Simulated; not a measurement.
Timings for Sr31CrO32: PBEsol and HSE06

The system is a supercell of composition Sr31CrO32 with a charge of +4 per cell. A run at the HSE06 level (64 atoms, 1×1×1 shifted k mesh) finished in 16 s, on one NVIDIA GB200 GPU and 8 threads of an Arm Neoverse V2.

Cell: 64 atoms, edges of 10.245 Å, angles of 90°, 16.80 Å³ per atom. Single point with forces, populations and analysis of states, run with an electronic-structure code. Settings: plane waves to 420 eV with PAW; a 1×1×1 shifted k mesh; no spin polarisation; symmetry off. HSE06 took 16 s on one NVIDIA GB200 GPU and 8 threads of an Arm Neoverse V2. Result: gap 1.62 eV, largest force 0.991 eV/Å.

The forces show that the atoms are well away from equilibrium.

Starting cell: 64 atoms, edges of 10.245 Å, angles of 90°, 16.80 Å³ per atom. Its atoms' positions may differ from those above. Relaxation of the atoms, run with an electronic-structure code. Further output: populations. Settings: plane waves to 420 eV with PAW; a 1×1×1 shifted k mesh; no spin polarisation; symmetry off. PBEsol took 14 s on one NVIDIA GB200 GPU and 8 threads of an Arm Neoverse V2. Result: gap 0.62 eV.

The HSE06 run was launched with:
    dft run in.yaml --threads 8 --pin off --max-ram 118750MiB --runs-dir r --events-out ev --progress --plain --backend cuda --devices 0, --max-vram 170GiB

Each time is the wall time of a single run on a host shared with other jobs, which makes it rough. Other jobs may have used the GPU too. The times of the program are those of a development build of December 2026. Gaps lie between the cell's highest filled and lowest empty level on the k mesh. The results hold for the settings shown, and need not be converged.
